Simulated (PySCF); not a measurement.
# C3H10AlClS at 2 levels of theory: results, times and hardware

C3H10AlClS has 16 atoms, and is taken here as neutral and with spin multiplicity 1. An NMR calculation at the PBE0/pcSseg-1 level (173 basis functions) took 25 s in PySCF, on 1 thread of an Intel Xeon 6975P-C (Granite Rapids). Every run below took under a minute.

Neighbour distances include: Al–Cl 2.53 Å, Al–S 2.50 Å, C–Cl 1.81 Å, C–S 1.81 to 1.82 Å. NMR calculations, run with PySCF 2.14.0 (with in-house routines). Settings: density fitting. Hardware for each run: 1 thread of an Intel Xeon 6975P-C (Granite Rapids).
- KT2 (6-311G**, 192 functions): 25 s; mean C shielding 166.5 ppm, mean H shielding 29.02 ppm, HOMO–LUMO gap 4.07 eV
- PBE0 (pcSseg-1, 173 functions; also field gradients and fields on a grid): 25 s; mean C shielding 161.2 ppm, mean H shielding 28.79 ppm, HOMO–LUMO gap 6.30 eV

No cost ratio is given, since the runs differ in settings.

Each time is the wall time of a single run on a host shared with other jobs, which makes it rough. Results belong to these settings; their convergence is not shown here.
